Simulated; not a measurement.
# What PBEsol and HSE06 cost for CaTa23O59

The system is a supercell of composition CaTa23O59 with a charge of −1 per cell. A run at the HSE06 level (83 atoms, 1×1×1 k mesh) needed 20 s, on one NVIDIA H100 GPU and 4 threads of an AMD EPYC 7R13 (Zen 3), building on an earlier run. Every run below took under a minute.

Cell: 83 atoms, edges of 13.272, 13.272 and 10.709 Å, angles of 90°, 90° and 50.9°, 17.63 Å³ per atom. Single points with forces, run with an electronic-structure code. Settings: a 1×1×1 k mesh; no spin polarisation. Each one ran with one NVIDIA H100 GPU and 4 threads of an AMD EPYC 7R13 (Zen 3).
- PBEsol (plane waves to 420 eV with PAW (an earlier set); started from an earlier run): 7.6 s; gap 3.00 eV, largest force 0.030 eV/Å
- r²SCAN (plane waves to 500 eV with PAW (an earlier set)): 12 s; gap 3.47 eV, largest force 0.257 eV/Å
- HSE06 (plane waves to 420 eV with PAW (an earlier set); started from an earlier run; also populations and analysis of states): 20 s; gap 4.48 eV, largest force 0.530 eV/Å

No ratio to PBEsol is drawn for r²SCAN or HSE06, since the runs differ in settings. The gap is 1.48 eV wider with HSE06 than with PBEsol.

Each time is the wall time of a single run on a shared host, where other jobs can slow it. Other jobs may have used the GPU too. The times of the program are those of a development build of December 2026. Gaps lie between the cell's highest filled and lowest empty level on the k mesh. The results hold for the settings shown, and need not be converged.
